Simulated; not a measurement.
# What PBE and HSE06 cost for Zn36C5NH5O36

The system is a slab of composition Zn36C5NH5O36. A run at the HSE06-D3(BJ) level (83 atoms, 1×1×1 k mesh) took 3.9 min, on 8 threads of an Arm Neoverse V2. Every run below took under five minutes.

Cell: 83 atoms, edges of 9.750, 10.414 and 22.067 Å, angles of 90°. Single points, computed with an electronic-structure code. Settings: a 1×1×1 k mesh; no spin polarisation.

| Method | Basis | Gap (eV) | Largest force (eV/Å) | Wall time | Hardware | Notes |
| --- | --- | --- | --- | --- | --- | --- |
| PBE | PAW, 420 eV | 0.72 | 1.578 | 12 s | 8 threads, Arm Neoverse V2 | also forces |
| RPBE | PAW, 420 eV | 0.78 | 1.386 | 15 s | 8 threads, Arm Neoverse V2 | also forces |
| r²SCAN | PAW, 500 eV | 1.06 | 1.913 | 44 s | 8 threads, Arm Neoverse V2 | also forces |
| HSE06-D3(BJ) | PAW, 420 eV | 2.21 | – | 3.9 min | 8 threads, Arm Neoverse V2 |  |
| HSE06-D3(BJ) | PAW, 420 eV | 2.21 | – | 14 s | 1 × NVIDIA H100 + 4 threads, AMD EPYC 7R13 (Zen 3) |  |

No ratio to PBE is drawn for r²SCAN, HSE06-D3(BJ) (CPU) or HSE06-D3(BJ) (GPU), since the runs differ in hardware or settings. The gap is 1.49 eV wider with HSE06-D3(BJ) (CPU) than with PBE. The forces show that the atoms are well away from equilibrium.

The HSE06-D3(BJ) (CPU) run was launched with `dft run input.yaml --threads 8 --pin off --max-ram 15360MiB --backend cpu --events-out ev --progress --plain --runs-dir out`.

Times are wall-clock times, each measured once on a host shared with other jobs, which makes it rough. Other jobs may have used the GPU too. The times of the program are those of a development build of December 2026. Gaps lie between the cell's highest filled and lowest empty level on the k mesh. Results belong to these settings; their convergence is not shown here.
